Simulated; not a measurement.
# What HF and r²SCAN cost for AlBSnH5O

AlBSnH5O has 9 atoms, and is taken here as neutral and with spin multiplicity 2. A run at the r²SCAN-D4/def2-SVP level (97 basis functions) took 4.8 s, on 2 threads of an Arm Neoverse V2.

Neighbour distances include: Al–Sn 2.87 Å, Sn–O 2.11 Å, B–Sn 2.55 Å, Al–O 1.69 Å. No bond of normal length joins AlBSnH3O, H and H, which come within 0.84 Å. Single points, computed with an electronic-structure code. Settings: unrestricted. Each one ran with 2 threads of an Arm Neoverse V2.

| Method | Basis | Energy (hartree) | Wall time | Notes |
| --- | --- | --- | --- | --- |
| r²SCAN-D4 | def2-SVP (97 functions) | −559.61880 | 4.8 s | no search from other starts; core potential |
| HF | STO-3G (51 functions) | −6303.33689 | 3.6 s |  |

No cost ratio is given, since the runs differ in settings.

The r²SCAN-D4/def2-SVP run was launched with `dft run input.yaml --threads 2 --pin off --max-ram 4350MiB --events-out events.jsonl --progress --plain --runs-dir runs`.

Times are wall-clock times, each measured once on a shared host, where other jobs can slow it. The times of the program are those of a development build of December 2026. Unless noted, its times include a search for a lower state from other starts. The results hold for the settings shown, and need not be converged.
